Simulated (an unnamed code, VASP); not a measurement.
# The cost of calculations on NiSn

The system is a crystal of composition NiSn. A run at the B3LYP level (2 atoms, 4×4×4 k mesh) needed 16 s in the unnamed code, on one NVIDIA H100 GPU and 2 threads of an AMD EPYC 7R13 (Zen 3).

Cell: 2 atoms, space group Pm-3m, edges of 3.660 Å, angles of 90°, 24.51 Å³ per atom. Single points with forces and stress, computed with the unnamed code. Settings: spin-polarised.

| Method | Basis | k mesh | Gap (eV) | Pressure (GPa) | Net moment (μB) | Wall time | Hardware | Notes |
| --- | --- | --- | --- | --- | --- | --- | --- | --- |
| PBE | PAW, 420 eV | 7×7×7 | none | −15.2 | 0.00 | 2.5 s | 1 thread, Intel Xeon at 2.3 GHz |  |
| r²SCAN | PAW, 500 eV | 7×7×7 | none | −17.4 | 0.00 | 46 s | 2 threads, AMD EPYC (Zen 3) | also bands on a path |
| HF | PAW, 420 eV | 4×4×4 | none | −11.2 | 0.41 | 22 s | 1 × NVIDIA H100 + 2 threads, AMD EPYC 7R13 (Zen 3) |  |
| B3LYP | PAW, 420 eV | 4×4×4 | none | −13.0 | 0.22 | 16 s | 1 × NVIDIA H100 + 2 threads, AMD EPYC 7R13 (Zen 3) | also fields on a grid |
| PBE0 | PAW, 420 eV | 4×4×4 | none | −17.2 | 0.59 | 35 s | 1 × NVIDIA H100 + 2 threads, AMD EPYC 7R13 (Zen 3) |  |
| PBEsol0 | PAW, 420 eV | 4×4×4 | none | −19.0 | 0.59 | 42 s | 1 × NVIDIA H100 + 2 threads, AMD EPYC 7R13 (Zen 3) |  |

No ratio to PBE is drawn for the higher levels, since the runs differ in hardware and settings.

The starting cell is the same as above. Relaxations of cell and atoms, computed with the unnamed code. Settings: plane waves to 420 eV with PAW; spin-polarised.

| Method | k mesh | Relaxed volume (Å³/atom) | Gap (eV) | Net moment (μB) | Wall time | Hardware | Notes |
| --- | --- | --- | --- | --- | --- | --- | --- |
| PBE | 7×7×7 | 16.42 | none | 0.00 | 28 s | 2 threads, AMD EPYC (Zen 3) | also fields on a grid |
| B3LYP | 4×4×4 | 16.65 | none | 0.01 | 1.9 min | 1 × NVIDIA H100 + 2 threads, AMD EPYC 7R13 (Zen 3) |  |

No ratio is drawn from the two times, since the runs differ in hardware and settings.

Starting cell: 2 atoms, space group Pm-3m, edges of 3.392 Å, angles of 90°, 19.52 Å³ per atom. Relaxations of cell and atoms, run with VASP 6.6.1. Further output: populations. Settings: plane waves to 600 eV with PAW (Ni, Sn_d); an 8×8×8 k mesh; spin-polarised. Hardware for each run: 1 MPI rank on an Intel Xeon Platinum 8259CL (Cascade Lake).

| Method | Relaxed volume (Å³/atom) | Gap (eV) |
| --- | --- | --- |
| PBE | 16.52 | none |
| r²SCAN | 15.89 | none |

The cell relaxes to 15.89 Å³ per atom with r²SCAN, against 16.52 with PBE.

The r²SCAN (VASP) run was launched with `mpirun -np 1 vasp_std > vasp.out`.

Times are wall-clock times, each measured once on a host shared with other jobs, which makes it rough. Other jobs may have used the GPU too. The unnamed code was a development build of December 2026, and later builds may differ in speed. With spin, its times can include a search for a lower state. Some runs may not have reached the lowest state. The results hold for the settings shown, and need not be converged.
